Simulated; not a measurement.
# C5H9N at 2 levels of theory: results, times and hardware

C5H9N (SMILES CCC(C)C#N) has 15 atoms, and is taken here as neutral and with spin multiplicity 3, which need not be its ground state. A run at the r²SCAN-D4/def2-SVP level (129 basis functions) took 63 s, on 2 threads of an AMD EPYC (Zen 3).

Neighbour distances: C–N 1.14 Å, C–C 1.45 to 1.54 Å, C–H 1.09 to 1.10 Å. Single point, run with an electronic-structure code. Settings: def2-SVP (129 functions); unrestricted; no search from other starts. r²SCAN-D4 took 63 s on 2 threads of an AMD EPYC (Zen 3). Result: energy −250.10251 hartree.

Another geometry was used too. Neighbour distances: C–N 1.15 Å, C–C 1.46 to 1.53 Å, C–H 1.09 to 1.10 Å. Single point with forces, run with an electronic-structure code. Settings: def2-TZVPD (303 functions); unrestricted. PBEsol-D3(BJ)-ATM took 29 s on one NVIDIA H100 GPU and 2 threads of an AMD EPYC 7R13 (Zen 3). Result: energy −249.13721 hartree, dipole 2.62 D.

A busy host probably lengthened the run of PBEsol-D3(BJ)-ATM.

The r²SCAN-D4/def2-SVP run was launched with `dft run input.yaml --threads 2 --pin off --max-ram 5220MiB --events-out events.jsonl --progress --plain --runs-dir runs`.

Times are wall-clock times, each measured once on a shared host, where other jobs can slow it. Other jobs may have used the GPU too. The times of the program are those of a development build of December 2026. Unless noted, its times include a search for a lower state from other starts. The results hold for the settings shown, and need not be converged.
